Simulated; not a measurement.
# The cost of calculations on CH4InO

CH4InO (SMILES [CH3][In][OH]) has 7 atoms, and is taken here as neutral and with spin multiplicity 2. A run at the CCSD(T)/def2-SVP level (74 basis functions) needed 23 s, on 1 thread of an Intel Xeon 6975P-C (Granite Rapids). Every run below took under a minute.

Neighbour distances: In–O 2.01 Å, In–C 2.20 Å, O–H 0.96 Å, C–H 1.09 Å. Single points, run with an electronic-structure code. Settings: def2-SVP (74 functions); unrestricted; core potential. Each run used 1 thread of an Intel Xeon 6975P-C (Granite Rapids).

| Method | Energy (hartree) | Correlation energy (hartree) | Wall time | Notes |
| --- | --- | --- | --- | --- |
| PBE | −305.62325 | – | 4.2 s |  |
| revPBE | −305.77659 | – | 3.9 s |  |
| r²SCAN | −305.76672 | – | 8.1 s |  |
| HF | −304.16116 | – | 1.8 s |  |
| HSE06 | −305.62035 | – | 6.0 s |  |
| PBE0 | −305.62746 | – | 5.7 s |  |
| ωB97M-V | −305.64820 | – | 38 s |  |
| PBE-QIDH | −305.30194 | – | 6.6 s | 6 frozen orbitals |
| MP2 | −304.57256 | −0.41140 | 2.0 s | 6 frozen orbitals |
| RPA@PBE | −304.80243 | −0.68527 | 6.6 s | 6 frozen orbitals |
| CCSD(T) | −304.61327 | −0.45211 | 23 s | 6 frozen orbitals |

No ratio to PBE is drawn for the higher levels, because of different settings or searches for a lower state. MP2 gives 91 % of the correlation energy of CCSD(T).

The CCSD(T) run was launched with `dft run input.yaml --threads 1 --pin off --max-ram 2610MiB --events-out events.jsonl --progress --plain --runs-dir runs`.

Times are wall-clock times, each measured once on a shared host, where other jobs can slow it. The program was a development build of December 2026, and later builds may differ in speed. Unless noted, its times include a search for a lower state from other starts. Results belong to these settings; their convergence is not shown here.
